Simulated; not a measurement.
# What HF and r²SCAN cost for CH5FOSi

CH5FOSi (SMILES [CH2][OH+][SiH2]F) has 9 atoms, and is taken here with a charge of +1 and with spin multiplicity 2. A run at the r²SCAN-D4/def2-SVP level (85 basis functions) needed 5.1 s, on 2 threads of an Intel Xeon at 2.5 GHz (Skylake/Cascade Lake). Every run below took under ten seconds.

Neighbour distances include: Si–F 1.58 Å, Si–O 1.84 Å, C–O 1.39 Å, Si–H 1.44 Å. Single points, computed with an electronic-structure code. Settings: unrestricted. Each one ran with 2 threads of an Intel Xeon at 2.5 GHz (Skylake/Cascade Lake).
- r²SCAN-D4 (def2-SVP, 85 functions; no search from other starts): 5.1 s; energy −504.98699 hartree
- HF (STO-3G, 29 functions): 0.79 s; energy −497.60505 hartree

No cost ratio is given, since the runs differ in settings.

The r²SCAN-D4/def2-SVP run was launched with `dft run input.yaml --threads 2 --pin off --max-ram 4350MiB --events-out events.jsonl --progress --plain --runs-dir runs`.

Times are wall-clock times, each measured once on a host shared with other jobs, which makes it rough. The times of the program are those of a development build of December 2026. Unless noted, its times include a search for a lower state from other starts. The results hold for the settings shown, and need not be converged.
